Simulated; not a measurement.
# The cost of calculations on In16CHO23

The system is a supercell of composition In16CHO23 with a charge of +1 per cell. A run at the HSE06 level (41 atoms, 1×1×1 shifted k mesh) took 33 s, on 8 threads of an Intel Xeon 6975P-C (Granite Rapids), building on an earlier run. Every run below took under a minute.

Cell: 41 atoms, edges of 8.910 Å, angles of 109.5°, 13.28 Å³ per atom. Single points with forces, run with an electronic-structure code. Settings: a 1×1×1 shifted k mesh; no spin polarisation. Each one ran with 8 threads of an Intel Xeon 6975P-C (Granite Rapids).
- PBE (plane waves to 550 eV with PAW (an earlier set)): 5.6 s; gap 1.47 eV, largest force 0.025 eV/Å
- r²SCAN (plane waves to 500 eV with PAW (an earlier set)): 4.4 s; gap 1.71 eV, largest force 0.257 eV/Å
- HSE06 (plane waves to 420 eV with PAW (an earlier set); started from an earlier run; also populations and analysis of states): 33 s; gap 2.50 eV, largest force 0.401 eV/Å

No ratio to PBE is drawn for r²SCAN or HSE06, since the runs differ in settings.

The HSE06 run was launched with `dft run input.yaml --threads 8 --pin off --max-ram 18841MiB --backend cpu --events-out ev --progress --plain --runs-dir out`.

Times are wall-clock times, each measured once on a host shared with other jobs, which makes it rough. The times of the program are those of a development build of December 2026. Gaps lie between the cell's highest filled and lowest empty level on the k mesh. The 1×1×1 mesh is coarse, and a denser one would cost more. Results belong to these settings; their convergence is not shown here.
